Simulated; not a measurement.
# The cost of calculations on C4H13BS

C4H13BS (SMILES C[BH-](C)[S+](C)C) has 19 atoms, and is taken here as neutral and with spin multiplicity 3, which need not be its ground state. A run at the PBE0/def2-SVPD level (231 basis functions) needed 45 s, on 2 threads of an Arm Neoverse V1.

Neighbour distances include: C–S 1.80 Å, B–S 2.02 Å, B–C 1.61 Å, C–H 1.10 to 1.11 Å. Single point, computed with an electronic-structure code. Settings: def2-SVPD (231 functions); unrestricted. PBE0 took 45 s on 2 threads of an Arm Neoverse V1. Result: energy −582.45252 hartree.

Another geometry was used too. Neighbour distances include: C–S 1.82 Å, B–S 2.07 Å, B–C 1.61 Å, C–H 1.08 to 1.09 Å. Single point, computed with an electronic-structure code. Settings: def2-SVP (153 functions); unrestricted; no search from other starts. r²SCAN-D4 took 9.6 s on 2 threads of an Arm Neoverse V1. Result: energy −582.66263 hartree.

The PBE0/def2-SVPD run was launched with `dft run input.yaml --threads 2 --pin off --max-ram 6090MiB --events-out events.jsonl --progress --plain --runs-dir runs`.

Times are wall-clock times, each measured once on a host shared with other jobs, which makes it rough. The program was a development build of December 2026, and later builds may differ in speed. Unless noted, its times include a search for a lower state from other starts. Results belong to these settings; their convergence is not shown here.
